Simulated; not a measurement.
BN2HCl: results and run times by method

BN2HCl has 5 atoms, and is taken here with a charge of +1 and with spin multiplicity 1. A run at the r²SCAN-D4/def2-SVP level (65 basis functions) finished in 2.9 s, on 1 thread of an AMD EPYC (Zen 3). Every run below took under ten seconds.

Neighbour distances: B–Cl 1.67 Å, N–N 1.13 Å, B–N 1.36 Å, Cl–H 1.30 Å. Single points, computed with an electronic-structure code. Each one ran with 1 thread of an AMD EPYC (Zen 3).

Method     Basis                    Energy (hartree)  HOMO–LUMO gap (eV)  Wall time  Notes
r²SCAN-D4  def2-SVP (65 functions)  −594.35210        0.80                2.9 s      no search from other starts
HF         STO-3G (25 functions)    −586.52775        –                   0.45 s

No cost ratio is given, since the runs differ in settings.

The r²SCAN-D4/def2-SVP run was launched with:
    dft run input.yaml --threads 1 --pin off --max-ram 2610MiB --events-out events.jsonl --progress --plain --runs-dir runs

Times are wall-clock times, each measured once on a host shared with other jobs, which makes it rough. The times of the program are those of a development build of December 2026. Unless noted, its times include a search for a lower state from other starts. The results hold for the settings shown, and need not be converged.
